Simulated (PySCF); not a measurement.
# C5H14SSi: results and run times by method

C5H14SSi (SMILES CCC(C)CS[SiH3]) has 21 atoms, and is taken here as neutral and with spin multiplicity 1. An NMR calculation at the PBE0/pcSseg-1 level (203 basis functions) took 88 s in PySCF, on 1 thread of an Intel Xeon at 2.5 GHz.

Neighbour distances include: Si–S 2.14 Å, C–S 1.83 Å, C–C 1.52 to 1.54 Å, Si–H 1.49 to 1.50 Å. NMR calculations, run with PySCF 2.14.0 (with in-house routines). Settings: pcSseg-1 (203 functions); density fitting. Each run used 1 thread of an Intel Xeon at 2.5 GHz.
- PBE0 (continuum solvent, tetrahydrofuran): 88 s; mean C shielding 158.8 ppm, mean H shielding 29.21 ppm, HOMO–LUMO gap 7.34 eV
- WP04: 84 s; mean C shielding 144.0 ppm, mean H shielding 29.72 ppm, HOMO–LUMO gap 6.52 eV

No cost ratio is given, since the runs differ in settings.

Times are wall-clock times, each measured once on a host shared with other jobs, which makes it rough. The results hold for the settings shown, and need not be converged.
